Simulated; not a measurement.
# What PBE and CCSD(T) cost for Cs2H3

Cs2H3 has 5 atoms, and is taken here with a charge of −1 and with spin multiplicity 3, which need not be its ground state. A run at the CCSD(T)/def2-TZVPPD level (129 basis functions) finished in 9.5 s, on 4 threads of an AMD EPYC 9R45 (Zen 5), building on an earlier run.

Neighbour distances: Cs–Cs 5.45 Å, Cs–H 2.73 to 3.37 Å, H–H 0.76 Å. Single points, computed with an electronic-structure code. Settings: unrestricted; no search from other starts; core potential; started from an earlier run. Hardware for each run: 4 threads of an AMD EPYC 9R45 (Zen 5).

| Method | Basis | Energy (hartree) | Correlation energy (hartree) | Wall time | Notes |
| --- | --- | --- | --- | --- | --- |
| PBE-D4 | def2-TZVPD (91 functions) | −42.08517 | – | 0.80 s |  |
| r²SCAN-D4 | def2-TZVPD (91 functions) | −42.08263 | – | 1.3 s |  |
| CAM-B3LYP-D4 | def2-TZVPD (91 functions) | −42.01350 | – | 0.95 s |  |
| LC-ωPBE | def2-TZVPD (91 functions) | −42.11788 | – | 1.2 s |  |
| ωB97M-V | def2-TZVPD (91 functions) | −41.89750 | – | 3.2 s |  |
| PBE-QIDH | def2-TZVPD (91 functions) | −41.93447 | – | 1.0 s | no frozen orbitals |
| MP2 | def2-TZVPD (91 functions) | −41.67441 | −0.26385 | 0.25 s | no frozen orbitals |
| RPA@PBE | def2-TZVPD (91 functions) | −41.86956 | −0.47351 | 0.95 s | no frozen orbitals |
| CCSD(T) | def2-TZVPPD (129 functions) | −41.80842 | −0.39679 | 9.5 s | no frozen orbitals |

No ratio to PBE-D4/def2-TZVPD is drawn for the higher levels, because of different settings or a start from an earlier run. The highest filled level lies above zero in at least one run, where the extra charge is then held only by the finite basis.

The CCSD(T)/def2-TZVPPD run was launched with `dft run in.yaml --threads 4 --pin off --events-out ev --progress --plain --max-ram 3916MiB`.

Times are wall-clock times, each measured once on a host shared with other jobs, which makes it rough. The times of the program are those of a development build of December 2026. Results belong to these settings; their convergence is not shown here.
